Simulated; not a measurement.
# Timings for Ga15N15F: PBE, HSE06 and more

The system is a supercell of composition Ga15N15F with a charge of +1 per cell. A run at the HSE06 level (31 atoms, 1×1×1 shifted k mesh) took 2.4 min, on 8 threads of an Arm Neoverse V1, building on an earlier run. Every run below took under five minutes.

Cell: 31 atoms, edges of 6.437, 6.437 and 10.487 Å, angles of 90°, 90° and 120°, 12.14 Å³ per atom. Single points with forces, computed with an electronic-structure code. Settings: a 1×1×1 shifted k mesh; spin-polarised; total moment held. Each one ran with 8 threads of an Arm Neoverse V1.

| Method | Basis | Gap (eV) | Largest force (eV/Å) | Net moment (μB) | Wall time | Notes |
| --- | --- | --- | --- | --- | --- | --- |
| PBE | PAW (an earlier set), 550 eV | 0.82 | 0.014 | 2.00 | 12 s |  |
| r²SCAN | PAW (an earlier set), 500 eV | 1.17 | 0.232 | 2.00 | 17 s |  |
| HSE06 | PAW (an earlier set), 420 eV | 1.92 | 0.413 | 2.00 | 2.4 min | started from an earlier run; also populations, field gradients and analysis of states |

No ratio to PBE is drawn for r²SCAN or HSE06, since the runs differ in settings. At one k point in this cell, the results of HSE06 may be off.

The HSE06 run was launched with `dft run input.yaml --threads 8 --pin off --max-ram 19783MiB --backend cpu --events-out ev --progress --plain --runs-dir out`.

Each time is the wall time of a single run on a host shared with other jobs, which makes it rough. The program was a development build of December 2026, and later builds may differ in speed. With spin, its times can include a search for a lower state. Gaps lie between the cell's highest filled and lowest empty level on the k mesh. The 1×1×1 mesh is coarse, and a denser one would cost more. Results belong to these settings; their convergence is not shown here.
